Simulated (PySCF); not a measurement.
# C5H10GeO2 at 2 levels of theory: results, times and hardware

C5H10GeO2 (SMILES O=C1CC[CH]([GeH3])CO1) has 18 atoms, and is taken here as neutral and with spin multiplicity 1. A run at the B3LYP/def2-SVP level (180 basis functions) needed 19 s in PySCF, on 1 thread of an AMD EPYC 7R43 (Zen 3).

Neighbour distances include: Ge–C 1.99 Å, C–O 1.20 to 1.42 Å, C–C 1.52 Å, Ge–H 1.49 to 1.50 Å. NMR calculation, computed with PySCF 2.14.0 (with in-house routines). Settings: pcSseg-1 (210 functions); density fitting; continuum solvent, water. ωB97X-D took 64 s on 1 thread of an AMD EPYC 7R43 (Zen 3). Result: mean C shielding 118.9 ppm, mean H shielding 28.66 ppm, HOMO–LUMO gap 11.82 eV.

The geometry is the same as above. Single point, run with PySCF 2.14.0 (with in-house routines). Settings: def2-SVP (180 functions); density fitting; continuum solvent, water. B3LYP took 19 s on 1 thread of an AMD EPYC 7R43 (Zen 3). Result: energy −2423.53269 hartree, HOMO–LUMO gap 7.49 eV, dipole 5.73 D.

Times are wall-clock times, each measured once on a shared host, where other jobs can slow it. The results hold for the settings shown, and need not be converged.
